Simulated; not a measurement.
# Timings for C2H5FGeO: B2GP-PLYP and MP2

C2H5FGeO has 10 atoms, and is taken here with a charge of +1 and with spin multiplicity 2. A run at the MP2/aug-cc-pVDZ level (173 basis functions) took 43 s, on 4 threads of an Arm Neoverse V1.

Neighbour distances include: Ge–F 1.71 Å, Ge–O 1.75 Å, C–O 1.35 Å, C–C 1.38 Å. The geometry need not be a minimum. Single point, run with an electronic-structure code. Settings: 6-31G* (98 functions); unrestricted. B2GP-PLYP (13 frozen orbitals) took 3.4 s on 4 threads of an Arm Neoverse V1. Result: energy −2329.87209 hartree.

Another geometry was used too. Neighbour distances include: Ge–F 1.78 Å, Ge–O 1.77 Å, C–O 1.36 Å, C–C 1.32 Å. The geometry need not be a minimum. Single point with forces, computed with an electronic-structure code. Settings: aug-cc-pVDZ (173 functions); restricted open-shell. MP2 (13 frozen orbitals) took 43 s on 4 threads of an Arm Neoverse V1. Result: energy −2328.79038 hartree, correlation energy −0.76698 hartree.

The MP2/aug-cc-pVDZ run was launched with `dft run in.yaml --threads 4 --pin off --events-out ev --progress --plain --max-ram 10444MiB`.

Each time is the wall time of a single run on a shared host, where other jobs can slow it. The program was a development build of December 2026, and later builds may differ in speed. Unless noted, its times include a search for a lower state from other starts. The results hold for the settings shown, and need not be converged.
